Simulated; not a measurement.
# BaS3 at 2 levels of theory: results, times and hardware

The system is a crystal of composition BaS3. A relaxation of cell and atoms at the r²SCAN level (4 atoms, 10×10×10 k mesh) finished in 56 s, on 1 thread of a virtual AMD Turin (Zen 5). Every run below took under a minute.

Starting cell: 4 atoms, space group Pm-3m, edges of 4.654 Å, angles of 90°, 25.21 Å³ per atom. Relaxations of cell and atoms, run with an electronic-structure code. Settings: a 10×10×10 k mesh; no spin polarisation.
- PBE (plane waves to 420 eV with PAW; also fields on a grid): 10 s on 1 thread of an Intel Xeon 6975P-C (Granite Rapids); relaxed volume 22.81 Å³/atom, no gap
- r²SCAN (plane waves to 500 eV with PAW): 56 s on 1 thread of a virtual AMD Turin (Zen 5); relaxed volume 22.93 Å³/atom, no gap

No ratio is drawn from the two times, since the runs differ in hardware and settings.

The r²SCAN run was launched with `dft run input.yaml --threads 1 --pin off --max-ram 3072MiB --backend cpu --events-out ev --progress --plain --runs-dir out`.

Each time is the wall time of a single run on a host shared with other jobs, which makes it rough. The program was a development build of December 2026, and later builds may differ in speed. The results hold for the settings shown, and need not be converged.
